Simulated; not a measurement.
# C4H3FN2S: results and run times by method

C4H3FN2S (SMILES FC=Cc1cnsn1) has 11 atoms, and is taken here as neutral and with spin multiplicity 1. A run at the r²SCAN-D4/def2-SVP level (131 basis functions) needed 1.9 s, on 4 threads of an Arm Neoverse V2. Every run below took under ten seconds.

Neighbour distances include: N–S 1.61 to 1.62 Å, C–F 1.34 Å, C–N 1.31 to 1.33 Å, C–C 1.33 to 1.44 Å. Single points, run with an electronic-structure code. Each run used 4 threads of an Arm Neoverse V2.

| Method | Basis | Energy (hartree) | Wall time | Notes |
| --- | --- | --- | --- | --- |
| r²SCAN-D4 | def2-SVP (131 functions) | −761.10999 | 1.9 s | no search from other starts |
| HF | STO-3G (47 functions) | −749.98533 | 0.24 s |  |

No ratio is drawn from the two times, since the runs differ in settings.

The r²SCAN-D4/def2-SVP run was launched with `dft run input.yaml --threads 4 --pin off --max-ram 7830MiB --events-out events.jsonl --progress --plain --runs-dir runs`.

Times are wall-clock times, each measured once on a host shared with other jobs, which makes it rough. The times of the program are those of a development build of December 2026. Unless noted, its times include a search for a lower state from other starts. Results belong to these settings; their convergence is not shown here.
